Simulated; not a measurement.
# C7H14O2: results and run times by method

C7H14O2 (SMILES CCOC(=O)C(C)(C)C) has 23 atoms, and is taken here as neutral and with spin multiplicity 1. A run at the MP2/cc-pVTZ level (457 basis functions) needed 74 s, on 4 threads of an AMD EPYC (Zen 3). Every run below took under five minutes.

Neighbour distances: C–O 1.21 to 1.44 Å, C–C 1.52 to 1.54 Å, C–H 1.09 Å. Single points, run with an electronic-structure code. Hardware for each run: 4 threads of an AMD EPYC (Zen 3).

| Method | Basis | Energy (hartree) | Dipole (D) | Wall time | Notes |
| --- | --- | --- | --- | --- | --- |
| PBE-D4 | def2-TZVPP | −425.29091 | 1.76 | 25 s | also forces |
| r²SCAN-D4 | def2-TZVPP | −425.57789 | 1.82 | 37 s | also forces |
| B3LYP-D4 | def2-TZVPP | −425.85639 | 1.82 | 43 s | also forces |
| PBE0-D4 | def2-TZVPP | −425.33166 | 1.81 | 43 s | also forces |
| ωB97M-V | def2-TZVPP | −425.62547 | 1.80 | 1.7 min | also forces |
| B2PLYP | def2-TZVPP | −425.45609 | – | 80 s |  |
| MP2 | cc-pVTZ (457 functions) | −424.80757 | – | 74 s |  |

With matching settings and hardware, r²SCAN-D4/def2-TZVPP took about 1.5 times as long as PBE-D4/def2-TZVPP, and ωB97M-V/def2-TZVPP about 4.2 times. No ratio to PBE-D4/def2-TZVPP is drawn for B2PLYP/def2-TZVPP or MP2/cc-pVTZ, since the runs differ in settings.

The MP2/cc-pVTZ run was launched with `dft run input.yaml --threads 4 --pin off --max-ram 11264MiB --backend cpu --events-out ev --progress --plain --runs-dir out`.

Times are wall-clock times, each measured once on a host shared with other jobs, which makes it rough. The times of the program are those of a development build of December 2026. Unless noted, its times include a search for a lower state from other starts. The results hold for the settings shown, and need not be converged.
